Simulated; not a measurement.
# C2H8ClInSe at 11 levels of theory: results, times and hardware

C2H8ClInSe (SMILES [CH3][In-]([CH3])([Cl])[SeH2+]) has 13 atoms, and is taken here as neutral and with spin multiplicity 1. A run at the CCSD(T)/def2-SVP level (144 basis functions) finished in 40 s, on 4 threads of an Arm Neoverse V1. Every run below took under a minute.

Neighbour distances include: In–Se 3.01 Å, In–Cl 2.41 Å, In–C 2.14 Å, Se–H 1.47 Å. Single points, computed with an electronic-structure code. Settings: core potential. Each one ran with 4 threads of an Arm Neoverse V1.

| Method | Basis | Energy (hartree) | Correlation energy (hartree) | HOMO–LUMO gap (eV) | Dipole (D) | Wall time | Notes |
| --- | --- | --- | --- | --- | --- | --- | --- |
| BLYP-D4 | def2-TZVPP (314 functions) | −3132.97037 | – | 4.37 | – | 4.4 s |  |
| revPBE-D4 | def2-TZVPP (314 functions) | −3132.78579 | – | 4.46 | – | 4.3 s |  |
| B97M-V | def2-TZVPP (314 functions) | −3132.46765 | – | 4.94 | – | 20 s |  |
| r²SCAN-D4 | def2-TZVPP (314 functions) | −3133.00132 | – | 4.97 | 3.79 | 11 s | also forces |
| HSE06-D4 | def2-TZVPP (314 functions) | −3132.47825 | – | 5.80 | – | 8.5 s |  |
| PBE0-D4 | def2-TZVPP (314 functions) | −3132.49044 | – | 6.58 | – | 9.0 s |  |
| r²SCANh-D4 | def2-TZVPP (314 functions) | −3132.98054 | – | 5.74 | – | 12 s |  |
| PBE-QIDH | def2-TZVPP (314 functions) | −3131.87005 | – | – | – | 16 s | 20 frozen orbitals |
| MP2 | def2-TZVPP (314 functions) | −3130.18485 | −1.13928 | – | – | 14 s | 20 frozen orbitals |
| RPA@PBE | def2-TZVPP (314 functions) | −3130.77720 | −1.80344 | – | – | 13 s | 20 frozen orbitals |
| CCSD(T) | def2-SVP (144 functions) | −3129.34747 | −0.85267 | – | – | 40 s | 20 frozen orbitals |

With matching settings and hardware, PBE-QIDH/def2-TZVPP took about 3.6 times as long as BLYP-D4/def2-TZVPP, MP2/def2-TZVPP about 3.2 times and RPA@PBE/def2-TZVPP about 2.8 times. No ratio to BLYP-D4/def2-TZVPP is drawn for r²SCAN-D4/def2-TZVPP or CCSD(T)/def2-SVP, since the runs differ in settings.

The CCSD(T)/def2-SVP run was launched with `dft run in.yaml --threads 4 --pin off --events-out ev --progress --plain --max-ram 11315MiB`.

Times are wall-clock times, each measured once on a shared host, where other jobs can slow it. The times of the program are those of a development build of December 2026. Unless noted, its times include a search for a lower state from other starts. Results belong to these settings; their convergence is not shown here.
